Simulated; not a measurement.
What PBE and CCSD(T) cost for CH5MgO

CH5MgO has 8 atoms, and is taken here with a charge of +1 and with spin multiplicity 1. A run at the CCSD(T)/def2-TZVPP level (164 basis functions) finished in 21 s, on 2 threads of an Intel Xeon Platinum 8488C (Sapphire Rapids).

Neighbour distances include: Mg–O 1.95 Å, Mg–C 2.02 Å, C–O 1.50 Å, Mg–H 2.13 Å. Single points, run with an electronic-structure code. Settings: def2-TZVPP (164 functions). Hardware for each run: 2 threads of an Intel Xeon Platinum 8488C (Sapphire Rapids).

Method     Energy (hartree)  Correlation energy (hartree)  HOMO–LUMO gap (eV)  Wall time  Notes
PBE-D4     −315.89025        –                             –                   1.1 s
r²SCAN-D4  −316.06306        –                             –                   1.6 s
B3LYP-D4   −316.18497        –                             –                   1.4 s
PBE0-D4    −315.91400        –                             4.58                1.4 s
ωB97M-V    −316.08483        –                             –                   3.9 s
CCSD(T)    −315.67886        −0.67731                      –                   21 s       3 frozen orbitals

At the same numerical settings on the same kind of machine, r²SCAN-D4 took about 1.5 times as long as PBE-D4, ωB97M-V about 3.6 times and CCSD(T) about 19 times.

The CCSD(T) run was launched with:
    dft run in.yaml --threads 2 --pin off --events-out ev --progress --plain --max-ram 4352MiB

Times are wall-clock times, each measured once on a host shared with other jobs, which makes it rough. The program was a development build of December 2026, and later builds may differ in speed. Unless noted, its times include a search for a lower state from other starts. The results hold for the settings shown, and need not be converged.
